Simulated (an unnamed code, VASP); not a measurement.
CH4S at 4 levels of theory: results, times and hardware

The system is CH4S in a periodic box. A run at the HSE06-D3(BJ) level (6 atoms, 1×1×1 k mesh) finished in 10 s in the unnamed code, on one NVIDIA H100 GPU and 2 threads of an AMD EPYC 7R13 (Zen 3).

Cell: 6 atoms, edges of 13.580, 14.080 and 14.580 Å, angles of 90°. Single points, run with the unnamed code. Settings: a 1×1×1 k mesh; no spin polarisation. Each run used one NVIDIA H100 GPU and 2 threads of an AMD EPYC 7R13 (Zen 3).

Method        Basis        Gap (eV)  Largest force (eV/Å)  Wall time  Notes
PBE           PAW, 420 eV  4.64      0.017                 6.0 s      also forces
RPBE          PAW, 420 eV  4.57      0.198                 6.2 s      also forces
r²SCAN        PAW, 500 eV  5.38      0.307                 11 s       also forces
HSE06-D3(BJ)  PAW, 420 eV  5.79      –                     10 s

No ratio to PBE is drawn for r²SCAN or HSE06-D3(BJ), since the runs differ in settings. The gap is 1.15 eV wider with HSE06-D3(BJ) than with PBE.

The cell is the same as above. Single points with forces and stress, run with VASP 6.6.1. Settings: a 1×1×1 k mesh; no spin polarisation.

Method        Basis                  Gap (eV)  Largest force (eV/Å)  Hardware                                                 Notes
PBE           PAW (C, H, S), 520 eV  4.66      0.084                 1 MPI rank, Intel Xeon Platinum 8481C (Sapphire Rapids)
r²SCAN        PAW (C, H, S), 580 eV  5.41      0.378                 1 MPI rank, AMD EPYC (Zen 5)
HSE06-D3(BJ)  PAW (C, H, S), 520 eV  5.76      0.546                 1 MPI rank, Intel Xeon Platinum 8375C (Ice Lake)         also fields on a grid

From PBE to HSE06-D3(BJ) the gap goes from 4.66 to 5.76 eV.

Each step of the HSE06-D3(BJ) (VASP) run was launched with:
    mpirun -np 1 vasp_gam > vasp.out

Times are wall-clock times, each measured once on a host shared with other jobs, which makes it rough. Other jobs may have used the GPU too. The times of the unnamed code are those of a development build of December 2026. Gaps lie between the cell's highest filled and lowest empty level on the k mesh. The results hold for the settings shown, and need not be converged.
